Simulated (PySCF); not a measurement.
# Si5H12O at 2 levels of theory: results, times and hardware

Si5H12O (SMILES [SiH3]O[SiH2][SiH]([SiH3])[SiH3]) has 18 atoms, and is taken here as neutral and with spin multiplicity 1. An NMR calculation at the PBE0/pcSseg-1 level (197 basis functions) finished in 76 s in PySCF, on 1 thread of an Intel Xeon at 2.5 GHz.

Neighbour distances: Si–Si 2.34 Å, Si–O 1.66 Å, Si–H 1.49 to 1.50 Å. TDDFT calculation with polarisability, run with PySCF 2.14.0 (with in-house routines). Settings: def2-SVPD (239 functions); density fitting; continuum solvent, chloroform. CAM-B3LYP (6 singlets) took 1.9 min on 1 thread of an Intel Xeon at 2.5 GHz. Result: lowest singlet excitation 6.06 eV, HOMO–LUMO gap 9.23 eV.

The geometry is the same as above. NMR calculation, run with PySCF 2.14.0 (with in-house routines). Settings: pcSseg-1 (197 functions); density fitting; continuum solvent, methanol. PBE0 took 76 s on 1 thread of an Intel Xeon at 2.5 GHz. Result: mean H shielding 26.99 ppm, HOMO–LUMO gap 7.15 eV.

Each time is the wall time of a single run on a shared host, where other jobs can slow it. The results hold for the settings shown, and need not be converged.
